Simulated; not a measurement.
What PBE and B2PLYP cost for C7H5Cl

C7H5Cl (SMILES Cl[C]c1ccccc1) has 13 atoms, and is taken here as neutral and with spin multiplicity 1. A run at the B2PLYP/def2-TZVPP level needed 5.4 s, on 8 threads of an Intel Xeon 6975P-C (Granite Rapids). Every run below took under ten seconds.

Neighbour distances: C–Cl 1.71 Å, C–C 1.38 to 1.45 Å, C–H 1.08 Å. Single points, run with an electronic-structure code. Settings: def2-TZVPP. Each run used 8 threads of an Intel Xeon 6975P-C (Granite Rapids).

Method     Energy (hartree)  Wall time  Notes
LDA        −725.98473        2.0 s
PBE-D4     −729.43421        2.5 s
r²SCAN-D4  −729.77135        4.0 s
B3LYP-D4   −730.00025        2.8 s
PBE0-D4    −729.48951        2.6 s
ωB97M-V    −729.82933        5.6 s
B2PLYP     −729.58776        5.4 s      12 frozen orbitals

With matching settings and hardware, r²SCAN-D4 took about 1.6 times as long as PBE-D4, ωB97M-V about 2.2 times and B2PLYP about 2.1 times.

The B2PLYP run was launched with:
    dft run input.yaml --threads 8 --pin off --max-ram 22528MiB --backend cpu --events-out ev --progress --plain --runs-dir out

Times are wall-clock times, each measured once on a shared host, where other jobs can slow it. The times of the program are those of a development build of December 2026. Unless noted, its times include a search for a lower state from other starts. Results belong to these settings; their convergence is not shown here.
